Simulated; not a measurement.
# The cost of calculations on CH4BrGaOS

CH4BrGaOS has 9 atoms, and is taken here with a charge of +1 and with spin multiplicity 2. A run at the CCSD(T)/def2-TZVPP level (256 basis functions) needed 48 s, on one NVIDIA H100 GPU and 2 threads of an AMD EPYC 7R13 (Zen 3). Every run below took under five minutes.

Neighbour distances include: Ga–Br 2.28 Å, Ga–S 2.18 Å, Ga–O 1.77 Å, C–O 1.41 Å. Single points, run with an electronic-structure code. Settings: unrestricted.

| Method | Basis | Energy (hartree) | Correlation energy (hartree) | Wall time | Hardware | Notes |
| --- | --- | --- | --- | --- | --- | --- |
| PBE-D4 | def2-TZVPP (256 functions) | −5011.79670 | – | 46 s | 2 threads, AMD EPYC 7R13 (Zen 3) |  |
| r²SCAN-D4 | def2-TZVPP (256 functions) | −5012.65756 | – | 1.7 min | 2 threads, AMD EPYC 7R13 (Zen 3) |  |
| B3LYP-D4 | def2-TZVPP (256 functions) | −5012.86974 | – | 95 s | 2 threads, AMD EPYC 7R13 (Zen 3) |  |
| PBE0-D4 | def2-TZVPP (256 functions) | −5011.94614 | – | 79 s | 2 threads, AMD EPYC 7R13 (Zen 3) |  |
| ωB97M-V | def2-TZVPP (256 functions) | −5012.42853 | – | 2.4 min | 2 threads, AMD EPYC 7R13 (Zen 3) |  |
| B2PLYP | def2-TZVPP (256 functions) | −5011.79242 | – | 87 s | 2 threads, AMD EPYC 7R13 (Zen 3) | 25 frozen orbitals |
| MP2 | def2-QZVPP (482 functions) | −5009.83599 | −1.62560 | 32 s | 1 × NVIDIA H100 + 2 threads, AMD EPYC 7R13 (Zen 3) | 25 frozen orbitals |
| CCSD(T) | def2-TZVPP (256 functions) | −5009.21682 | −1.11261 | 48 s | 1 × NVIDIA H100 + 2 threads, AMD EPYC 7R13 (Zen 3) | 25 frozen orbitals |

No ratio to PBE-D4/def2-TZVPP is drawn for the higher levels, because of different hardware or settings or searches for a lower state.

The CCSD(T)/def2-TZVPP run was launched with `dft run in.yaml --threads 2 --pin off --events-out ev --progress --plain --max-ram 32768MiB --backend cuda --devices 0, --max-vram 18GiB`.

Each time is the wall time of a single run on a shared host, where other jobs can slow it. Other jobs may have used the GPU too. The program was a development build of December 2026, and later builds may differ in speed. Unless noted, its times include a search for a lower state from other starts. Results belong to these settings; their convergence is not shown here.
